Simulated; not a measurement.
# Timings for Ta3Te6: PBE, PBE0 and more

Ta3Te6 has 9 atoms, and is taken here with a charge of −1 and with spin multiplicity 3, which need not be its ground state. A run at the PBE0-D4/def2-SVP level (252 basis functions) finished in 69 s, on 4 threads of an Arm Neoverse V1. Every run below took under five minutes.

Neighbour distances: Ta–Ta 2.50 to 3.11 Å, Ta–Te 2.54 to 2.86 Å, Te–Te 3.40 Å. Single points, run with an electronic-structure code. Settings: def2-SVP (252 functions); unrestricted; no search from other starts; core potential. Hardware for each run: 4 threads of an Arm Neoverse V1.

| Method | Energy (hartree) | Wall time | Notes |
| --- | --- | --- | --- |
| PBE-D4 | −1779.75790 | 27 s | started from an earlier run |
| r²SCAN-D4 | −1780.38140 | 73 s | started from an earlier run |
| PBE0-D4 | −1779.70413 | 69 s |  |

No ratio to PBE-D4 is drawn for r²SCAN-D4 or PBE0-D4, because of different settings or a start from an earlier run.

The PBE0-D4 run was launched with `dft run in.yaml --threads 4 --pin off --events-out ev --progress --plain --max-ram 6963MiB`.

Each time is the wall time of a single run on a host shared with other jobs, which makes it rough. The times of the program are those of a development build of December 2026. Results belong to these settings; their convergence is not shown here.
